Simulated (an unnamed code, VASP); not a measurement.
The cost of calculations on La4Ti3O12

The system is a crystal of composition La4Ti3O12. A run at the HSE06 level (19 atoms, 2×2×2 k mesh) took 2.0 min in the unnamed code, on 6 threads of an Intel Xeon 6975P-C (Granite Rapids).

Cell: 19 atoms, space group R-3, edges of 9.308 Å, angles of 34.8°, 12.32 Å³ per atom. Single points with forces, stress, DOS, Bader charges, populations and fields on a grid, computed with the unnamed code. Settings: no spin polarisation. Each run used 6 threads of an Intel Xeon 6975P-C (Granite Rapids).

Method  Basis                         k mesh  Gap (eV)  Pressure (GPa)  Largest force (eV/Å)  Wall time  Notes
r²SCAN  PAW (an earlier set), 500 eV  4×4×4   3.43      0.0             0.005                 44 s       also bands on a path
HSE06   PAW (an earlier set), 420 eV  2×2×2   4.57      −2.0            0.254                 2.0 min    also bands on a path
PBE0    PAW (an earlier set), 420 eV  2×2×2   5.33      −1.9            0.262                 62 s

No ratio to r²SCAN is drawn for HSE06 or PBE0, since the runs differ in settings.

The cell is the same as above. Single point with forces, stress and fields on a grid, run with VASP 6.6.1. Settings: plane waves to 520 eV with PAW (La, O, Ti_sv); a 2×2×2 k mesh; no spin polarisation; HSE06 (PRECFOCK = Fast) on one NVIDIA H100 GPU and 4 MPI ranks on an AMD EPYC 7R13 (Zen 3). Result: gap 4.55 eV, pressure −1.9 GPa, largest force 0.194 eV/Å.

Starting cell: 19 atoms, space group R-3, edges of 9.317 Å, angles of 34.7°, 12.33 Å³ per atom. Relaxation of cell and atoms, run with the unnamed code. Settings: plane waves to 500 eV with PAW (an earlier set); a 4×4×4 k mesh; no spin polarisation. r²SCAN took 50 s on 6 threads of an Intel Xeon 6975P-C (Granite Rapids). Result: relaxed volume 12.32 Å³/atom, gap 3.43 eV.

The HSE06 (unnamed code) run was launched with:
    dft run input.yaml --threads 6 --pin off --max-ram 14336MiB --backend cpu --events-out ev --progress --plain --runs-dir out

Times are wall-clock times, each measured once on a host shared with other jobs, which makes it rough. The unnamed code was a development build of December 2026, and later builds may differ in speed. Gaps are read on the k mesh, which can miss the band edges. Results belong to these settings; their convergence is not shown here.
